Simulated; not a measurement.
What PBE and r²SCAN cost for BaSn3

The system is a crystal of composition BaSn3. A relaxation of cell and atoms at the r²SCAN level (8 atoms, 6×6×8 k mesh) took 6.8 min, on 1 thread of an Arm Neoverse V2.

Starting cell: 8 atoms, space group P6_3/mmc, edges of 7.449, 7.449 and 5.363 Å, angles of 90°, 90° and 120°, 32.21 Å³ per atom. Relaxations of cell and atoms, computed with an electronic-structure code. Settings: a 6×6×8 k mesh; no spin polarisation.

Method  Basis        Relaxed volume (Å³/atom)  Gap (eV)  Wall time  Hardware
PBE     PAW, 420 eV  32.62                     none      3.0 min    1 thread, AMD EPYC 7R43 (Zen 3)
r²SCAN  PAW, 500 eV  32.52                     none      6.8 min    1 thread, Arm Neoverse V2

No cost ratio is given, since the runs differ in hardware and settings.

The r²SCAN run was launched with:
    dft run input.yaml --threads 1 --pin off --max-ram 2560MiB --backend cpu --events-out ev --progress --plain --runs-dir out

Each time is the wall time of a single run on a shared host, where other jobs can slow it. The times of the program are those of a development build of December 2026. Results belong to these settings; their convergence is not shown here.
